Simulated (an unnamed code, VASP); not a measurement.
# How long does r²SCAN take for MnRu19?

The system is a slab of composition MnRu19. A relaxation of the atoms at the r²SCAN+rVV10 level (20 atoms, 9×9×1 k mesh) needed 35 min in the unnamed code, on 4 threads of an Intel Xeon at 2.5 GHz (Skylake/Cascade Lake).

Starting cell: 20 atoms, edges of 5.392, 5.392 and 20.519 Å, angles of 90°, 90° and 120°. Relaxation of the atoms, computed with the unnamed code. Further output: populations and fields on a grid. Settings: plane waves to 500 eV with PAW (an earlier set); a 9×9×1 k mesh; spin-polarised. r²SCAN+rVV10 took 35 min on 4 threads of an Intel Xeon at 2.5 GHz (Skylake/Cascade Lake). Result: no gap, net moment 1.82 μB.

Another structure of this composition: 20 atoms, edges of 5.440, 5.440 and 20.594 Å, angles of 90°, 90° and 120°. Single point with forces, stress and populations, run with VASP 6.6.1. Settings: plane waves to 400 eV with PAW (Mn_pv, Ru_pv); a 6×6×1 k mesh; spin-polarised; PBE. Result: no gap, largest force 0.021 eV/Å, net moment 1.60 μB.

The r²SCAN+rVV10 run was launched with `dft run input.yaml --threads 4 --pin off --max-ram 12288MiB --backend cpu --events-out ev --progress --plain --runs-dir out`.

Times are wall-clock times, each measured once on a host shared with other jobs, which makes it rough. The times of the unnamed code are those of a development build of December 2026. With spin, its times can include a search for a lower state. Some runs may not have reached the lowest state. Results belong to these settings; their convergence is not shown here.
